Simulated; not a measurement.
# How long does CCSD(T) take for C2HNNa?

C2HNNa (SMILES [CH]=C=[N][Na]) has 5 atoms, and is taken here as neutral and with spin multiplicity 2. A run at the CCSD(T)/def2-SVP level (62 basis functions) took 6.6 s, on 1 thread of an Intel Xeon Platinum 8488C (Sapphire Rapids). Every run below took under a minute.

Neighbour distances: Na–N 2.10 Å, C–N 1.21 Å, C–C 1.33 Å, C–H 1.09 Å. Single points, run with an electronic-structure code. Settings: unrestricted. Hardware for each run: 1 thread of an Intel Xeon Platinum 8488C (Sapphire Rapids).
- PBE0 (def2-TZVPD, 155 functions; also forces): 7.5 s; energy −293.55770 hartree, dipole 11.11 D
- MP2 (def2-TZVPP, 139 functions; 4 frozen orbitals): 10 s; energy −293.23546 hartree, correlation energy −0.63840 hartree
- CCSD(T) (def2-SVP, 62 functions; 4 frozen orbitals): 6.6 s; energy −292.81198 hartree, correlation energy −0.42762 hartree

No ratio to PBE0/def2-TZVPD is drawn for MP2/def2-TZVPP or CCSD(T)/def2-SVP, since the runs differ in settings.

Another geometry was used too. Neighbour distances: Na–N 2.02 Å, C–N 1.21 Å, C–C 1.28 Å, C–H 1.07 Å. Single point, computed with an electronic-structure code. Settings: def2-SVP (62 functions); unrestricted; no search from other starts. r²SCAN-D4 took 2.0 s on 1 thread of an Intel Xeon Platinum 8488C (Sapphire Rapids). Result: energy −293.50155 hartree.

The CCSD(T)/def2-SVP run was launched with `dft run input.yaml --threads 1 --pin off --max-ram 2610MiB --events-out events.jsonl --progress --plain --runs-dir runs`.

Each time is the wall time of a single run on a shared host, where other jobs can slow it. The times of the program are those of a development build of December 2026. Unless noted, its times include a search for a lower state from other starts. Results belong to these settings; their convergence is not shown here.
